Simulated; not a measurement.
# Timings for C3H5FO: r²SCAN, CCSD(T) and more

C3H5FO (SMILES CC(F)C=O) has 10 atoms, and is taken here as neutral and with spin multiplicity 1. A run at the CCSD(T)/def2-SVP level (95 basis functions) needed 7.5 s, on 2 threads of an Intel Xeon.

Neighbour distances: C–F 1.39 Å, C–O 1.20 Å, C–C 1.52 Å, C–H 1.10 to 1.12 Å. Single points, computed with an electronic-structure code. Hardware for each run: 2 threads of an Intel Xeon.

| Method | Basis | Energy (hartree) | Correlation energy (hartree) | Wall time | Notes |
| --- | --- | --- | --- | --- | --- |
| MP2 | def2-TZVPP (225 functions) | −291.89907 | −0.97518 | 5.4 s | 5 frozen orbitals |
| CCSD(T) | def2-SVP (95 functions) | −291.41004 | −0.83380 | 7.5 s | 5 frozen orbitals |

No cost ratio is given, since the runs differ in settings.

Another geometry was used too. Neighbour distances: C–F 1.38 Å, C–O 1.20 Å, C–C 1.51 to 1.53 Å, C–H 1.09 to 1.11 Å. Single point, computed with an electronic-structure code. Settings: def2-SVP (95 functions); no search from other starts. r²SCAN-D4 took 2.5 s on 2 threads of an Intel Xeon. Result: energy −292.00042 hartree.

The CCSD(T)/def2-SVP run was launched with `dft run input.yaml --threads 2 --pin off --max-ram 4350MiB --events-out events.jsonl --progress --plain --runs-dir runs`.

Each time is the wall time of a single run on a shared host, where other jobs can slow it. The times of the program are those of a development build of December 2026. Unless noted, its times include a search for a lower state from other starts. Results belong to these settings; their convergence is not shown here.
